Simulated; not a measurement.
# Timings for C6H6FO: r²SCAN, CCSD(T) and more

C6H6FO (SMILES Cc1ccc(F)[o+]c1) has 14 atoms, and is taken here with a charge of +1 and with spin multiplicity 1. A run at the CCSD(T)/def2-SVP level (142 basis functions) took 38 s, on 4 threads of an Arm Neoverse V1. Every run below took under a minute.

Neighbour distances: C–F 1.28 Å, C–O 1.31 to 1.34 Å, C–C 1.38 to 1.50 Å, C–H 1.09 to 1.10 Å. Single points, computed with an electronic-structure code. Hardware for each run: 4 threads of an Arm Neoverse V1.

| Method | Basis | Energy (hartree) | Correlation energy (hartree) | Wall time | Notes |
| --- | --- | --- | --- | --- | --- |
| MP2 | def2-TZVPP (332 functions) | −406.30107 | −1.40385 | 10 s | 8 frozen orbitals |
| CCSD(T) | def2-SVP (142 functions) | −405.64688 | −1.22189 | 38 s | 8 frozen orbitals |

No cost ratio is given, since the runs differ in settings.

Another geometry was used too. Neighbour distances: C–F 1.30 Å, C–O 1.30 to 1.32 Å, C–C 1.38 to 1.48 Å, C–H 1.08 to 1.09 Å. Single point, run with an electronic-structure code. Settings: def2-SVP (142 functions); no search from other starts. r²SCAN-D4 took 2.0 s on 4 threads of an Arm Neoverse V1. Result: energy −406.51135 hartree.

The CCSD(T)/def2-SVP run was launched with `dft run input.yaml --threads 4 --pin off --max-ram 7830MiB --events-out events.jsonl --progress --plain --runs-dir runs`.

Each time is the wall time of a single run on a host shared with other jobs, which makes it rough. The times of the program are those of a development build of December 2026. Unless noted, its times include a search for a lower state from other starts. Results belong to these settings; their convergence is not shown here.
